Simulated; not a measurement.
# What PBE and r²SCAN cost for MgSc2In

The system is a crystal of composition MgSc2In. A relaxation of cell and atoms at the r²SCAN level (4 atoms, 12×12×12 k mesh) finished in 3.1 min, on 1 thread of an Arm Neoverse V2. Every run below took under five minutes.

Starting cell: 4 atoms, space group Fm-3m, edges of 5.026 Å, angles of 60°, 22.44 Å³ per atom. Relaxations of cell and atoms, computed with an electronic-structure code. Settings: a 12×12×12 k mesh. Each one ran with 1 thread of an Arm Neoverse V2.

| Method | Basis | Relaxed volume (Å³/atom) | Gap (eV) | Net moment (μB) | Wall time | Notes |
| --- | --- | --- | --- | --- | --- | --- |
| PBE | PAW, 420 eV | 22.54 | none | – | 32 s | no spin polarisation |
| r²SCAN | PAW, 500 eV | 22.35 | none | 0.84 | 3.1 min | spin-polarised; also populations |

No cost ratio is given, since the runs differ in settings.

The r²SCAN run was launched with `dft run input.yaml --threads 1 --pin off --max-ram 2560MiB --backend cpu --events-out ev --progress --plain --runs-dir out`.

Each time is the wall time of a single run on a shared host, where other jobs can slow it. The program was a development build of December 2026, and later builds may differ in speed. With spin, its times can include a search for a lower state. Some runs may not have reached the lowest state. The results hold for the settings shown, and need not be converged.
